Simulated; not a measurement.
# Timings for C6H12O: PBE, CCSD(T) and more

C6H12O has 19 atoms, and is taken here with a charge of +1 and with spin multiplicity 2. A run at the CCSD(T)/def2-TZVPP level (385 basis functions) took 4.2 min, on one NVIDIA H100 GPU and 2 threads of an AMD EPYC 7R13 (Zen 3). Every run below took under five minutes.

Neighbour distances: C–O 1.43 Å, C–C 1.51 to 1.55 Å, O–H 0.96 Å, C–H 1.09 to 1.10 Å. Single points, run with an electronic-structure code. Settings: unrestricted. Each run used one NVIDIA H100 GPU and 2 threads of an AMD EPYC 7R13 (Zen 3).

| Method | Basis | Energy (hartree) | Correlation energy (hartree) | Wall time | Notes |
| --- | --- | --- | --- | --- | --- |
| PBE-D4 | def2-TZVPP (385 functions) | −310.46971 | – | 18 s |  |
| r²SCAN-D4 | def2-TZVPP (385 functions) | −310.68186 | – | 23 s |  |
| B3LYP-D4 | def2-TZVPP (385 functions) | −310.88163 | – | 20 s |  |
| PBE0-D4 | def2-TZVPP (385 functions) | −310.49684 | – | 19 s |  |
| ωB97M-V | def2-TZVPP (385 functions) | −310.69638 | – | 22 s |  |
| B2PLYP | def2-TZVPP (385 functions) | −310.56830 | – | 15 s | 7 frozen orbitals |
| MP2 | def2-QZVPP (759 functions) | −310.15547 | −1.29610 | 71 s | 7 frozen orbitals |
| CCSD(T) | def2-TZVPP (385 functions) | −310.19327 | −1.34788 | 4.2 min | 7 frozen orbitals |

No ratio to PBE-D4/def2-TZVPP is drawn for the higher levels, because of different settings or searches for a lower state. A busy host probably lengthened the runs of PBE-D4/def2-TZVPP, r²SCAN-D4/def2-TZVPP and CCSD(T)/def2-TZVPP.

The CCSD(T)/def2-TZVPP run was launched with `dft run in.yaml --threads 2 --pin off --events-out ev --progress --plain --max-ram 32768MiB --backend cuda --devices 0, --max-vram 18GiB`.

Times are wall-clock times, each measured once on a host shared with other jobs, which makes it rough. Other jobs may have used the GPU too. The program was a development build of December 2026, and later builds may differ in speed. Unless noted, its times include a search for a lower state from other starts. The results hold for the settings shown, and need not be converged.
